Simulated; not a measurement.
# C4H12F6NSb at 3 levels of theory: results, times and hardware

C4H12F6NSb has 24 atoms, and is taken here with a charge of −1 and with spin multiplicity 2. A run at the PBE0-DH/def2-mTZVPP level (340 basis functions) finished in 4.5 min, on 4 threads of an Arm Neoverse V2. Every run below took under five minutes.

Neighbour distances: Sb–F 1.93 to 1.98 Å, C–N 1.50 to 1.51 Å, C–H 1.10 to 1.11 Å. No bond of normal length joins C4H12N and SbF6, which come within 2.14 Å. Single points, run with an electronic-structure code. Settings: unrestricted; no search from other starts; core potential. Hardware for each run: 4 threads of an Arm Neoverse V2.
- PBE-D4 (def2-SVP, 240 functions; started from an earlier run): 11 s; energy −1052.33166 hartree
- PBE0-D4 (def2-SVP, 240 functions): 20 s; energy −1052.35774 hartree
- PBE0-DH (def2-mTZVPP, 340 functions; 15 frozen orbitals; also forces): 4.5 min; energy −1053.18852 hartree

No ratio to PBE-D4/def2-SVP is drawn for PBE0-D4/def2-SVP or PBE0-DH/def2-mTZVPP, since the runs differ in settings. The highest filled level lies above zero in at least one run, where the extra charge is then held only by the finite basis.

The PBE0-DH/def2-mTZVPP run was launched with `dft run in.yaml --threads 4 --pin off --events-out ev --progress --plain --max-ram 6963MiB`.

Times are wall-clock times, each measured once on a shared host, where other jobs can slow it. The times of the program are those of a development build of December 2026. Results belong to these settings; their convergence is not shown here.
